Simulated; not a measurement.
How long does r²SCAN take for MgWSn4?

The system is a crystal of composition MgWSn4. A run at the r²SCAN level (6 atoms, 6×8×8 k mesh) finished in 53 s, on 1 thread of an Intel Xeon 6975P-C (Granite Rapids). Every run below took under five minutes.

Starting cell: 6 atoms, space group Amm2, edges of 6.372, 4.768 and 4.768 Å, angles of 86.2°, 90° and 90°, 24.09 Å³ per atom. Relaxation of cell and atoms, computed with an electronic-structure code. Settings: plane waves to 420 eV with PAW; a 6×8×8 k mesh; no spin polarisation. PBE took 2.0 min on 1 thread of an Intel Xeon 6975P-C (Granite Rapids). Result: relaxed volume 24.14 Å³/atom, no gap.

Another cell: 6 atoms, space group Amm2, edges of 6.386, 4.769 and 4.769 Å, angles of 85.6°, 90° and 90°, 24.14 Å³ per atom. Single point with forces and stress, run with an electronic-structure code. Settings: plane waves to 500 eV with PAW; a 6×8×8 k mesh; no spin polarisation. r²SCAN took 53 s on 1 thread of an Intel Xeon 6975P-C (Granite Rapids). Result: no gap, pressure −2.1 GPa, largest force 0.096 eV/Å.

The r²SCAN run was launched with:
    dft run input.yaml --threads 1 --pin off --max-ram 2560MiB --backend cpu --events-out ev --progress --plain --runs-dir out

Each time is the wall time of a single run on a shared host, where other jobs can slow it. The times of the program are those of a development build of December 2026. The results hold for the settings shown, and need not be converged.
